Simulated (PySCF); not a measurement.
# C7H13B at 2 levels of theory: results, times and hardware

C7H13B (SMILES C=C1CCC1B(C)C) has 21 atoms, and is taken here as neutral and with spin multiplicity 1. An NMR calculation at the PBE0/pcSseg-1 level (201 basis functions) needed 23 s in PySCF, on 1 thread of an Intel Xeon 6975P-C (Granite Rapids). Every run below took under a minute.

Neighbour distances: C–C 1.33 to 1.55 Å, B–C 1.57 to 1.58 Å, C–H 1.09 to 1.11 Å. NMR calculations, run with PySCF 2.14.0 (with in-house routines). Settings: pcSseg-1 (201 functions); density fitting. Hardware for each run: 1 thread of an Intel Xeon 6975P-C (Granite Rapids).

| Method | Mean C shielding (ppm) | Mean H shielding (ppm) | HOMO–LUMO gap (eV) | Wall time | Notes |
| --- | --- | --- | --- | --- | --- |
| CAM-B3LYP | 125.0 | 29.25 | 8.91 | 29 s |  |
| PBE0 | 127.3 | 29.14 | 6.45 | 23 s | also field gradients |

No ratio is drawn from the two times, since the runs differ in settings.

Each time is the wall time of a single run on a shared host, where other jobs can slow it. Results belong to these settings; their convergence is not shown here.
